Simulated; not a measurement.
# Timings for C2H3AlBNa: HF and r²SCAN

C2H3AlBNa has 8 atoms, and is taken here as neutral and with spin multiplicity 1. A run at the r²SCAN-D4/def2-SVP level (90 basis functions) finished in 4.2 s, on 1 thread of an Arm Neoverse V1.

Neighbour distances include: Na–Al 2.81 Å, Al–C 1.98 Å, Na–C 2.49 to 2.50 Å, C–C 1.24 Å. Single points, run with an electronic-structure code. Hardware for each run: 1 thread of an Arm Neoverse V1.
- r²SCAN-D4 (def2-SVP, 90 functions; no search from other starts): 4.2 s; energy −507.08953 hartree
- HF (STO-3G, 36 functions): 0.22 s; energy −499.58817 hartree

No ratio is drawn from the two times, since the runs differ in settings.

The r²SCAN-D4/def2-SVP run was launched with `dft run input.yaml --threads 1 --pin off --max-ram 2610MiB --events-out events.jsonl --progress --plain --runs-dir runs`.

Times are wall-clock times, each measured once on a host shared with other jobs, which makes it rough. The times of the program are those of a development build of December 2026. Unless noted, its times include a search for a lower state from other starts. Results belong to these settings; their convergence is not shown here.
